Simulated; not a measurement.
# Timings for C4H8Sn: HF and r²SCAN

C4H8Sn has 13 atoms, and is taken here as neutral and with spin multiplicity 1. A run at the r²SCAN-D4/def2-SVP level (122 basis functions) needed 1.3 s, on 2 threads of an Intel Xeon 6975P-C (Granite Rapids). Every run below took under ten seconds.

Neighbour distances: Sn–C 2.67 Å, C–C 1.29 to 1.50 Å, Sn–H 1.80 Å, C–H 1.08 to 1.09 Å. Single points, computed with an electronic-structure code. Each run used 2 threads of an Intel Xeon 6975P-C (Granite Rapids).

| Method | Basis | Energy (hartree) | HOMO–LUMO gap (eV) | Wall time | Notes |
| --- | --- | --- | --- | --- | --- |
| r²SCAN-D4 | def2-SVP (122 functions) | −371.30089 | 3.30 | 1.3 s | no search from other starts; core potential |
| HF | STO-3G (55 functions) | −6117.39113 | – | 0.38 s |  |

No cost ratio is given, since the runs differ in settings.

The r²SCAN-D4/def2-SVP run was launched with `dft run input.yaml --threads 2 --pin off --max-ram 5220MiB --events-out events.jsonl --progress --plain --runs-dir runs`.

Each time is the wall time of a single run on a shared host, where other jobs can slow it. The program was a development build of December 2026, and later builds may differ in speed. Unless noted, its times include a search for a lower state from other starts. The results hold for the settings shown, and need not be converged.
